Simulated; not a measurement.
# What HF and r²SCAN cost for C5H6N2Se

C5H6N2Se (SMILES c1n[se]nc1C1CC1) has 14 atoms, and is taken here as neutral and with spin multiplicity 1. A run at the r²SCAN-D4/def2-SVP level (160 basis functions) took 2.8 s, on 4 threads of an Arm Neoverse V1. Every run below took under ten seconds.

Neighbour distances: N–Se 1.77 Å, C–N 1.30 to 1.31 Å, C–C 1.42 to 1.51 Å, C–H 1.08 Å. Single points, computed with an electronic-structure code. Each run used 4 threads of an Arm Neoverse V1.

| Method | Basis | Energy (hartree) | Wall time | Notes |
| --- | --- | --- | --- | --- |
| r²SCAN-D4 | def2-SVP (160 functions) | −2704.45009 | 2.8 s | no search from other starts |
| HF | STO-3G (59 functions) | −2671.48653 | 0.32 s |  |

No cost ratio is given, since the runs differ in settings.

The r²SCAN-D4/def2-SVP run was launched with `dft run input.yaml --threads 4 --pin off --max-ram 7830MiB --events-out events.jsonl --progress --plain --runs-dir runs`.

Each time is the wall time of a single run on a host shared with other jobs, which makes it rough. The program was a development build of December 2026, and later builds may differ in speed. Unless noted, its times include a search for a lower state from other starts. Results belong to these settings; their convergence is not shown here.
